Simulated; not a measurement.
# CH6AlB2F: results and run times by method

CH6AlB2F has 11 atoms, and is taken here as neutral and with spin multiplicity 1. A run at the r²SCAN-D4/def2-SVP level (104 basis functions) took 1.8 s, on 2 threads of an Arm Neoverse V2.

Neighbour distances include: Al–F 1.66 Å, Al–B 2.20 to 2.23 Å, B–C 1.56 Å, B–B 1.54 Å. Single points, computed with an electronic-structure code. Hardware for each run: 2 threads of an Arm Neoverse V2.
- r²SCAN-D4 (def2-SVP, 104 functions; no search from other starts): 1.8 s; energy −433.35103 hartree
- HF (STO-3G, 35 functions): 0.12 s; energy −426.67305 hartree

No cost ratio is given, since the runs differ in settings.

The r²SCAN-D4/def2-SVP run was launched with `dft run input.yaml --threads 2 --pin off --max-ram 4350MiB --events-out events.jsonl --progress --plain --runs-dir runs`.

Times are wall-clock times, each measured once on a shared host, where other jobs can slow it. The program was a development build of December 2026, and later builds may differ in speed. Unless noted, its times include a search for a lower state from other starts. Results belong to these settings; their convergence is not shown here.
